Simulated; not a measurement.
# What HF and r²SCAN cost for CH8B2Sn

CH8B2Sn has 12 atoms, and is taken here as neutral and with spin multiplicity 1. A run at the r²SCAN-D4/def2-SVP level (108 basis functions) took 2.1 s, on 2 threads of an Arm Neoverse V1. Every run below took under ten seconds.

Neighbour distances include: B–C 1.58 Å, B–B 1.64 Å, Sn–H 1.86 to 1.87 Å, C–H 1.09 Å. No bond of normal length joins CH6B2 and SnH2, which come within 2.82 Å. Single points, computed with an electronic-structure code. Hardware for each run: 2 threads of an Arm Neoverse V1.

| Method | Basis | Energy (hartree) | Wall time | Notes |
| --- | --- | --- | --- | --- |
| r²SCAN-D4 | def2-SVP (108 functions) | −306.75429 | 2.1 s | no search from other starts; core potential |
| HF | STO-3G (50 functions) | −6053.98658 | 0.44 s |  |

No cost ratio is given, since the runs differ in settings.

The r²SCAN-D4/def2-SVP run was launched with `dft run input.yaml --threads 2 --pin off --max-ram 4350MiB --events-out events.jsonl --progress --plain --runs-dir runs`.

Each time is the wall time of a single run on a host shared with other jobs, which makes it rough. The program was a development build of December 2026, and later builds may differ in speed. Unless noted, its times include a search for a lower state from other starts. The results hold for the settings shown, and need not be converged.
